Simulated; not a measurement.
# Al47N47Se: results and run times by method

The system is a supercell of composition Al47N47Se. A run at the HSE06 level (95 atoms, 1×1×1 shifted k mesh) took 3.1 min, on 8 threads of an Intel Xeon Platinum 8559C (Emerald Rapids), building on an earlier run. Every run below took under five minutes.

Cell: 95 atoms, edges of 10.842, 10.842 and 10.035 Å, angles of 90°, 90° and 120°, 10.75 Å³ per atom. Single points with forces, run with an electronic-structure code. Settings: a 1×1×1 shifted k mesh; no spin polarisation. Each run used 8 threads of an Intel Xeon Platinum 8559C (Emerald Rapids).
- PBE (plane waves to 420 eV with PAW (an earlier set); started from an earlier run): 3.9 s; gap 0.27 eV, largest force 0.014 eV/Å
- r²SCAN (plane waves to 500 eV with PAW (an earlier set)): 12 s; gap 0.33 eV, largest force 0.278 eV/Å
- HSE06 (plane waves to 420 eV with PAW (an earlier set); started from an earlier run; also populations and analysis of states): 3.1 min; gap 0.76 eV, largest force 0.234 eV/Å

No ratio to PBE is drawn for r²SCAN or HSE06, since the runs differ in settings. From PBE to HSE06 the gap goes from 0.27 to 0.76 eV.

The HSE06 run was launched with `dft run input.yaml --threads 8 --pin off --max-ram 18841MiB --backend cpu --events-out ev --progress --plain --runs-dir out`.

Each time is the wall time of a single run on a host shared with other jobs, which makes it rough. The program was a development build of December 2026, and later builds may differ in speed. Gaps lie between the cell's highest filled and lowest empty level on the k mesh. Results belong to these settings; their convergence is not shown here.
